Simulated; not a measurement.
# What HF and r²SCAN cost for InSiNH3OF

InSiNH3OF has 8 atoms, and is taken here as neutral and with spin multiplicity 1. A run at the r²SCAN-D4/def2-SVP level (101 basis functions) needed 2.1 s, on 2 threads of an Intel Xeon Platinum 8259CL (Cascade Lake). Every run below took under ten seconds.

Neighbour distances include: In–Si 3.01 Å, In–O 2.26 Å, In–N 2.65 Å, Si–F 1.62 Å. Single points, run with an electronic-structure code. Each run used 2 threads of an Intel Xeon Platinum 8259CL (Cascade Lake).

| Method | Basis | Energy (hartree) | HOMO–LUMO gap (eV) | Wall time | Notes |
| --- | --- | --- | --- | --- | --- |
| r²SCAN-D4 | def2-SVP (101 functions) | −711.10067 | 4.15 | 2.1 s | no search from other starts; core potential |
| HF | STO-3G (54 functions) | −6195.89198 | – | 0.93 s |  |

No cost ratio is given, since the runs differ in settings.

The r²SCAN-D4/def2-SVP run was launched with `dft run input.yaml --threads 2 --pin off --max-ram 4350MiB --events-out events.jsonl --progress --plain --runs-dir runs`.

Times are wall-clock times, each measured once on a host shared with other jobs, which makes it rough. The times of the program are those of a development build of December 2026. Unless noted, its times include a search for a lower state from other starts. Results belong to these settings; their convergence is not shown here.
